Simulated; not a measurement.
# Timings for Ag5Cu3I8: PBEsol and r²SCAN

The system is a periodic cell of composition Ag5Cu3I8. A run at the r²SCAN level (64 atoms, 1×1×1 shifted k mesh) needed 7.5 s, on one NVIDIA GB200 GPU and 8 threads of an Arm Neoverse V2. Every run below took under a minute.

Cell: 64 atoms, space group P1, edges of 12.507 Å, angles of 90°, 30.57 Å³ per atom. Single point with forces, populations and analysis of states, run with an electronic-structure code. Settings: plane waves to 500 eV with PAW; a 1×1×1 shifted k mesh; no spin polarisation; symmetry off. r²SCAN took 7.5 s on one NVIDIA GB200 GPU and 8 threads of an Arm Neoverse V2. Result: gap 2.27 eV, largest force 0.076 eV/Å.

Starting cell: 64 atoms, space group P1, edges of 12.514 Å, angles of 90°, 30.62 Å³ per atom. Relaxation of the atoms and part of the cell, run with an electronic-structure code. Further output: populations. Settings: plane waves to 420 eV with PAW; a 1×1×1 shifted k mesh; no spin polarisation; symmetry off. PBEsol took 9.9 s on one NVIDIA GB200 GPU and 8 threads of an Arm Neoverse V2. Result: relaxed volume 30.57 Å³/atom, gap 1.79 eV.

The r²SCAN run was launched with `dft run in.yaml --threads 8 --pin off --max-ram 118750MiB --runs-dir r --events-out ev --progress --plain --backend cuda --devices 0, --max-vram 170GiB`.

Each time is the wall time of a single run on a shared host, where other jobs can slow it. Other jobs may have used the GPU too. The times of the program are those of a development build of December 2026. Gaps are read on the k mesh, which can miss the band edges. Results belong to these settings; their convergence is not shown here.
